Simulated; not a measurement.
# What PBEsol and r²SCAN cost for B2Se3

The system is a periodic cell of composition B2Se3. A relaxation of cell and atoms at the r²SCAN level (5 atoms, 12×12×4 k mesh) needed 4.6 min, on 2 threads of a virtual AMD Turin (Zen 5). Every run below took under five minutes.

Starting cell: 5 atoms, edges of 3.354, 3.354 and 10.036 Å, angles of 71.4°, 71.2° and 59.8°, 18.13 Å³ per atom. Relaxation of cell and atoms, run with an electronic-structure code. Settings: plane waves to 500 eV with PAW; a 12×12×4 k mesh; no spin polarisation. r²SCAN took 4.6 min on 2 threads of a virtual AMD Turin (Zen 5). Result: relaxed volume 18.31 Å³/atom, no gap.

Starting cell: 5 atoms, edges of 3.463, 3.463 and 8.384 Å, angles of 89.9°, 90° and 60°, 17.41 Å³ per atom. Relaxation of cell and atoms, computed with an electronic-structure code. Settings: plane waves to 420 eV with PAW; a 6×6×4 k mesh; no spin polarisation. PBEsol took 85 s on 1 thread of an Arm Neoverse V2. Result: relaxed volume 16.37 Å³/atom, no gap.

The r²SCAN run was launched with `dft run input.yaml --threads 2 --pin off --max-ram 5120MiB --backend cpu --events-out ev --progress --plain --runs-dir out`.

Each time is the wall time of a single run on a shared host, where other jobs can slow it. The program was a development build of December 2026, and later builds may differ in speed. Results belong to these settings; their convergence is not shown here.
